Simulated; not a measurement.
# How long does CCSD(T) take for CH5BGeTe?

CH5BGeTe has 9 atoms, and is taken here as neutral and with spin multiplicity 1. A run at the CCSD(T)/def2-TZVPP level (230 basis functions) took 3.9 min, on 4 threads of an Arm Neoverse V1. Every run below took under five minutes.

Neighbour distances include: Ge–Te 3.18 Å, C–Te 2.15 Å, B–Te 2.38 Å, Ge–C 2.00 Å. Single points, run with an electronic-structure code. Settings: core potential. Each run used 4 threads of an Arm Neoverse V1.

| Method | Basis | Energy (hartree) | Correlation energy (hartree) | HOMO–LUMO gap (eV) | Dipole (D) | Wall time | Notes |
| --- | --- | --- | --- | --- | --- | --- | --- |
| LDA | def2-TZVPP (230 functions) | −2406.72972 | – | 3.45 | – | 1.5 s |  |
| BLYP-D4 | def2-TZVPP (230 functions) | −2410.91949 | – | 3.49 | – | 2.7 s |  |
| B97M-V | def2-TZVPP (230 functions) | −2410.56177 | – | 3.94 | – | 11 s |  |
| r²SCAN-D4 | def2-TZVPP (230 functions) | −2410.99968 | – | 3.96 | 1.78 | 6.0 s | also forces |
| HF | def2-TZVP (190 functions) | −2407.75959 | – | – | 1.09 | 12 s | also forces |
| HSE06-D4 | def2-TZVPP (230 functions) | −2410.60797 | – | 4.59 | – | 4.4 s |  |
| LC-ωPBE | def2-TZVPP (230 functions) | −2410.64935 | – | 9.95 | – | 3.3 s |  |
| PBE0-D4 | def2-TZVPP (230 functions) | −2410.61405 | – | 5.35 | – | 3.8 s |  |
| PBE-QIDH | def2-TZVPP (230 functions) | −2410.10541 | – | – | – | 7.5 s | 15 frozen orbitals |
| MP2 | def2-QZVPP (435 functions) | −2409.26176 | −1.45413 | – | – | 25 s | 15 frozen orbitals |
| RPA@PBE | def2-TZVPP (230 functions) | −2409.18591 | −1.48669 | – | – | 7.0 s | 15 frozen orbitals |
| CCSD(T) | def2-TZVPP (230 functions) | −2408.80744 | −1.04661 | – | – | 3.9 min | 15 frozen orbitals |

With matching settings and hardware, PBE-QIDH/def2-TZVPP took about 5.0 times as long as LDA/def2-TZVPP, RPA@PBE/def2-TZVPP about 4.7 times and CCSD(T)/def2-TZVPP about 150 times. No ratio to LDA/def2-TZVPP is drawn for r²SCAN-D4/def2-TZVPP or MP2/def2-QZVPP, since the runs differ in settings.

The CCSD(T)/def2-TZVPP run was launched with `dft run in.yaml --threads 4 --pin off --events-out ev --progress --plain --max-ram 10444MiB`.

Each time is the wall time of a single run on a host shared with other jobs, which makes it rough. The program was a development build of December 2026, and later builds may differ in speed. Unless noted, its times include a search for a lower state from other starts. Results belong to these settings; their convergence is not shown here.
